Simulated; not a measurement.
# What PBE and CCSD(T) cost for Tl4H5

Tl4H5 has 9 atoms, and is taken here as neutral and with spin multiplicity 2. A run at the CCSD(T)/def2-SVP level (129 basis functions) finished in 2.7 min, on 4 threads of an Arm Neoverse V1, building on an earlier run. Every run below took under five minutes.

Neighbour distances: Tl–H 1.97 to 2.18 Å. Single points, run with an electronic-structure code. Settings: unrestricted; no search from other starts; core potential; started from an earlier run. Each one ran with 4 threads of an Arm Neoverse V1.

| Method | Basis | Energy (hartree) | Correlation energy (hartree) | Dipole (D) | Wall time | Notes |
| --- | --- | --- | --- | --- | --- | --- |
| PBE-D4 | def2-TZVP (230 functions) | −693.19327 | – | 1.68 | 8.5 s | also forces |
| r²SCAN-D4 | def2-TZVP (230 functions) | −693.36307 | – | – | 18 s |  |
| BHLYP-D4 | def2-TZVP (230 functions) | −692.54264 | – | – | 19 s |  |
| HSE06-D4 | def2-TZVP (230 functions) | −693.03325 | – | – | 17 s |  |
| PBE0-D4 | def2-TZVP (230 functions) | −693.03602 | – | – | 17 s |  |
| PBE-QIDH | def2-TZVP (230 functions) | −692.10058 | – | – | 21 s | 16 frozen orbitals |
| MP2 | def2-TZVP (230 functions) | −690.41418 | −1.53507 | – | 15 s | 16 frozen orbitals |
| CCSD(T) | def2-SVP (129 functions) | −689.30569 | −0.44505 | – | 2.7 min | 16 frozen orbitals |

No ratio to PBE-D4/def2-TZVP is drawn for the higher levels, since the runs differ in settings.

The CCSD(T)/def2-SVP run was launched with `dft run in.yaml --threads 4 --pin off --events-out ev --progress --plain --max-ram 4787MiB`.

Times are wall-clock times, each measured once on a host shared with other jobs, which makes it rough. The times of the program are those of a development build of December 2026. The results hold for the settings shown, and need not be converged.
